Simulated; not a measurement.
# C5H12Ge: results and run times by method

C5H12Ge (SMILES C[C]1([GeH3])CCC1) has 18 atoms, and is taken here as neutral and with spin multiplicity 1. A run at the CCSD(T)/def2-SVP level (162 basis functions) finished in 59 s, on 2 threads of an Intel Xeon Platinum 8488C (Sapphire Rapids).

Neighbour distances: Ge–C 1.97 Å, C–C 1.52 to 1.55 Å, Ge–H 1.54 Å, C–H 1.10 Å. Single points, run with an electronic-structure code. Each one ran with 2 threads of an Intel Xeon Platinum 8488C (Sapphire Rapids).

| Method | Basis | Energy (hartree) | Correlation energy (hartree) | Wall time | Notes |
| --- | --- | --- | --- | --- | --- |
| MP2 | def2-TZVPP (371 functions) | −2272.85427 | −1.13420 | 20 s | 14 frozen orbitals |
| CCSD(T) | def2-SVP (162 functions) | −2272.29945 | −1.05172 | 59 s | 14 frozen orbitals |

No ratio is drawn from the two times, since the runs differ in settings.

Another geometry was used too. Neighbour distances: Ge–C 1.99 Å, C–C 1.52 to 1.54 Å, Ge–H 1.50 Å, C–H 1.09 Å. Single point, computed with an electronic-structure code. Settings: def2-SVP (162 functions); no search from other starts. r²SCAN-D4 took 3.3 s on 2 threads of an Intel Xeon Platinum 8488C (Sapphire Rapids). Result: energy −2274.18279 hartree, HOMO–LUMO gap 7.25 eV.

The CCSD(T)/def2-SVP run was launched with `dft run input.yaml --threads 2 --pin off --max-ram 5220MiB --events-out events.jsonl --progress --plain --runs-dir runs`.

Times are wall-clock times, each measured once on a host shared with other jobs, which makes it rough. The times of the program are those of a development build of December 2026. Unless noted, its times include a search for a lower state from other starts. The results hold for the settings shown, and need not be converged.
